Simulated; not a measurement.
# How long does HSE06 take for Na4PbGe2S6?

The system is a crystal of composition Na4PbGe2S6. A run at the HSE06 level (13 atoms, 4×4×2 k mesh) needed 2.6 min, on one NVIDIA H100 GPU and 2 threads of an AMD EPYC 7R13 (Zen 3).

Cell: 13 atoms, space group C2, edges of 6.819, 6.819 and 7.716 Å, angles of 98.5°, 98.5° and 119.8°, 22.88 Å³ per atom. Single points with forces, stress and bands on a path, computed with an electronic-structure code. Settings: no spin polarisation. Each one ran with one NVIDIA H100 GPU and 2 threads of an AMD EPYC 7R13 (Zen 3).
- PBE (plane waves to 420 eV with PAW; 4×4×4 mesh): 23 s; gap 1.96 eV, pressure 1.6 GPa, largest force 0.241 eV/Å
- r²SCAN (plane waves to 500 eV with PAW; 4×4×4 mesh): 26 s; gap 2.36 eV, pressure 0.0 GPa, largest force 0.003 eV/Å
- HSE06 (plane waves to 420 eV with PAW; 4×4×2 mesh): 2.6 min; gap 2.80 eV, pressure 0.2 GPa, largest force 0.087 eV/Å
- PBE0 (plane waves to 420 eV with PAW; 4×4×2 mesh): 2.7 min; gap 3.47 eV, pressure 0.1 GPa, largest force 0.101 eV/Å

No ratio to PBE is drawn for r²SCAN, HSE06 or PBE0, since the runs differ in settings.

Starting cell: 13 atoms, space group C2, edges of 6.893, 6.893 and 7.816 Å, angles of 98.5°, 98.5° and 119.9°, 23.67 Å³ per atom. Relaxation of cell and atoms, computed with an electronic-structure code. Further output: fields on a grid. Settings: plane waves to 500 eV with PAW; a 4×4×4 k mesh; no spin polarisation. r²SCAN took 55 s on one NVIDIA H100 GPU and 2 threads of an AMD EPYC 7R13 (Zen 3). Result: relaxed volume 22.88 Å³/atom, gap 2.36 eV.

Each time is the wall time of a single run on a shared host, where other jobs can slow it. Other jobs may have used the GPU too. The program was a development build of December 2026, and later builds may differ in speed. Gaps are read on the k mesh, which can miss the band edges. Results belong to these settings; their convergence is not shown here.
